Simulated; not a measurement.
# TiSi3: results and run times by method

TiSi3 has 4 atoms, and is taken here with a charge of +1 and with spin multiplicity 2. A run at the PBE0-D4/def2-TZVP level (156 basis functions) took 15 s, on 4 threads of an Arm Neoverse V2, building on an earlier run. Every run below took under a minute.

Neighbour distances: Ti–Si 2.33 to 2.56 Å, Si–Si 2.36 to 2.70 Å. Single points, run with an electronic-structure code. Settings: def2-TZVP (156 functions); unrestricted; no search from other starts; started from an earlier run. Each one ran with 4 threads of an Arm Neoverse V2.

| Method | Energy (hartree) | Wall time |
| --- | --- | --- |
| PBE-D4 | −1716.97373 | 6.0 s |
| r²SCAN-D4 | −1717.49186 | 27 s |
| PBE0-D4 | −1717.03211 | 15 s |

No ratio to PBE-D4 is drawn for r²SCAN-D4 or PBE0-D4, because of a start from an earlier run. ⟨S²⟩ of the unrestricted determinant reaches 1.48, against 0.75 for a pure spin state.

The PBE0-D4 run was launched with `dft run in.yaml --threads 4 --pin off --events-out ev --progress --plain --max-ram 3916MiB`.

Times are wall-clock times, each measured once on a host shared with other jobs, which makes it rough. The times of the program are those of a development build of December 2026. Results belong to these settings; their convergence is not shown here.
